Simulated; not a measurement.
# InSn9 at 2 levels of theory: results, times and hardware

InSn9 has 10 atoms, and is taken here with a charge of +1 and with spin multiplicity 3, which need not be its ground state. A run at the r²SCAN-D4/def2-SVP level (260 basis functions) took 2.8 min, on 4 threads of an Arm Neoverse V2, building on an earlier run.

Neighbour distances: Sn–Sn 2.92 to 3.33 Å, In–Sn 3.20 to 3.39 Å. Single points, run with an electronic-structure code. Settings: def2-SVP (260 functions); unrestricted; no search from other starts; core potential. Each one ran with 4 threads of an Arm Neoverse V2.
- PBE-D4: 73 s; energy −2119.08822 hartree
- r²SCAN-D4 (started from an earlier run): 2.8 min; energy −2119.82244 hartree

No cost ratio is given, since the runs differ in settings.

The r²SCAN-D4 run was launched with `dft run in.yaml --threads 4 --pin off --events-out ev --progress --plain --max-ram 6963MiB`.

Each time is the wall time of a single run on a shared host, where other jobs can slow it. The program was a development build of December 2026, and later builds may differ in speed. Results belong to these settings; their convergence is not shown here.
